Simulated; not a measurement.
# The cost of calculations on CH2Cl2Si

CH2Cl2Si has 6 atoms, and is taken here as neutral and with spin multiplicity 1. A run at the r²SCAN-D4/def2-SVP level (78 basis functions) needed 2.2 s, on 1 thread of an Arm Neoverse V2. Every run below took under ten seconds.

Neighbour distances: C–Cl 1.78 Å, Si–C 1.78 Å, Cl–H 1.32 Å, C–H 1.08 Å. No bond of normal length joins CHClSi and HCl, which come within 1.96 Å. Single points, computed with an electronic-structure code. Each run used 1 thread of an Arm Neoverse V2.

| Method | Basis | Energy (hartree) | Wall time | Notes |
| --- | --- | --- | --- | --- |
| r²SCAN-D4 | def2-SVP (78 functions) | −1248.59928 | 2.2 s | no search from other starts |
| HF | STO-3G (34 functions) | −1233.18663 | 0.18 s |  |

No cost ratio is given, since the runs differ in settings.

The r²SCAN-D4/def2-SVP run was launched with `dft run input.yaml --threads 1 --pin off --max-ram 2610MiB --events-out events.jsonl --progress --plain --runs-dir runs`.

Times are wall-clock times, each measured once on a shared host, where other jobs can slow it. The program was a development build of December 2026, and later builds may differ in speed. Unless noted, its times include a search for a lower state from other starts. The results hold for the settings shown, and need not be converged.
